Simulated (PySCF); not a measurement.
# Timings for C3H6NS: M06-2X and B3LYP

C3H6NS (SMILES NC=CC[S-]) has 11 atoms, and is taken here with a charge of −1 and with spin multiplicity 1. A TDDFT calculation at the B3LYP/def2-SVPD level (155 basis functions) finished in 12 s in PySCF, on 1 thread of an Arm Neoverse V1. Every run below took under a minute.

Neighbour distances include: C–S 1.85 Å, C–N 1.39 Å, C–C 1.35 to 1.50 Å, N–H 1.01 to 1.04 Å. TDDFT calculation with polarisability, computed with PySCF 2.14.0 (with in-house routines). Settings: def2-SVPD (155 functions); density fitting. B3LYP (6 singlets) took 12 s on 1 thread of an Arm Neoverse V1. Result: lowest singlet excitation 3.36 eV, HOMO–LUMO gap 4.02 eV.

The geometry is the same as above. Single point, computed with PySCF 2.14.0 (with in-house routines). Settings: ma-def2-TZVP (217 functions); density fitting. M06-2X took 22 s on 1 thread of an Arm Neoverse V1. Result: energy −570.86700 hartree, HOMO–LUMO gap 4.21 eV.

Each time is the wall time of a single run on a shared host, where other jobs can slow it. Results belong to these settings; their convergence is not shown here.
